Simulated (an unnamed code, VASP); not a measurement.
# Sr2WPb3C2: results and run times by method

The system is a crystal of composition Sr2WPb3C2. A run at the r²SCAN level (8 atoms, 6×6×4 k mesh) finished in 21 min in VASP, with 1 MPI rank on an AMD EPYC (Zen 5).

Starting cell: 8 atoms, space group P6mm, edges of 5.375, 5.375 and 8.295 Å, angles of 90°, 90° and 120°, 25.94 Å³ per atom. Relaxation of cell and atoms, computed with the unnamed code. Settings: plane waves to 420 eV with PAW; a 6×6×4 k mesh; no spin polarisation; PBE. Result: relaxed volume 25.74 Å³/atom, no gap.

Another cell: 8 atoms, space group P6mm, edges of 5.352, 5.352 and 8.303 Å, angles of 90°, 90° and 120°, 25.74 Å³ per atom. Single point with forces, stress and fields on a grid, computed with VASP 6.6.1. Settings: plane waves to 660 eV with PAW (C, Pb_d, Sr_sv, W_sv); a 6×6×4 k mesh; no spin polarisation. r²SCAN took 21 min with 1 MPI rank on an AMD EPYC (Zen 5). Result: no gap, pressure −1.6 GPa, largest force 0.300 eV/Å.

The time of r²SCAN includes a first step with PBE, which took 6.8 min.

Each step of the r²SCAN run was launched with `mpirun -np 1 vasp_std > vasp.out`.

Each time is the wall time of a single run on a shared host, where other jobs can slow it. Results belong to these settings; their convergence is not shown here.
